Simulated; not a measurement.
Timings for C5H8O2S: LDA, CCSD(T) and more

C5H8O2S (SMILES CC1=CCS(=O)(=O)C1) has 16 atoms, and is taken here as neutral and with spin multiplicity 1. A run at the CCSD(T)/def2-TZVPP level (371 basis functions) needed 15 s, on one NVIDIA H100 GPU and 2 threads of an AMD EPYC 7R13 (Zen 3). Every run below took under a minute.

Neighbour distances: S–O 1.44 Å, C–S 1.80 Å, C–C 1.33 to 1.50 Å, C–H 1.08 to 1.09 Å. Single points, computed with an electronic-structure code. Each run used one NVIDIA H100 GPU and 2 threads of an AMD EPYC 7R13 (Zen 3).

Method     Basis                       Energy (hartree)  Correlation energy (hartree)  HOMO–LUMO gap (eV)  Dipole (D)  Wall time  Notes
LDA        def2-TZVPP (371 functions)  −739.88108        –                             5.25                –           2.9 s
BLYP-D4    def2-TZVPP (371 functions)  −744.02089        –                             5.31                –           2.7 s
B97M-V     def2-TZVPP (371 functions)  −743.97833        –                             5.83                –           5.5 s
r²SCAN-D4  def2-TZVPP (371 functions)  −743.90807        –                             5.73                4.87        3.6 s      also forces
HSE06-D4   def2-TZVPP (371 functions)  −743.57042        –                             6.68                –           4.9 s
PBE0-D4    def2-TZVPP (371 functions)  −743.59666        –                             7.46                –           3.9 s
ωB97X-V    def2-TZVPP (371 functions)  −743.94878        –                             11.99               –           4.5 s
PBE-QIDH   def2-TZVPP (371 functions)  −743.44808        –                             –                   –           4.7 s      12 frozen orbitals
MP2        def2-QZVPP (709 functions)  −742.98199        −1.59222                      –                   –           7.5 s      12 frozen orbitals
RPA@PBE    def2-TZVPP (371 functions)  −743.61069        −2.34952                      –                   –           7.5 s      12 frozen orbitals
CCSD(T)    def2-TZVPP (371 functions)  −742.95044        −1.59001                      –                   –           15 s       12 frozen orbitals

No ratio to LDA/def2-TZVPP is drawn for the higher levels, because of different settings or a GPU on a shared host.

The CCSD(T)/def2-TZVPP run was launched with:
    dft run in.yaml --threads 2 --pin off --events-out ev --progress --plain --max-ram 20480MiB --backend cuda --devices 0, --max-vram 18GiB

Times are wall-clock times, each measured once on a shared host, where other jobs can slow it. Other jobs may have used the GPU too. The program was a development build of December 2026, and later builds may differ in speed. Unless noted, its times include a search for a lower state from other starts. The results hold for the settings shown, and need not be converged.
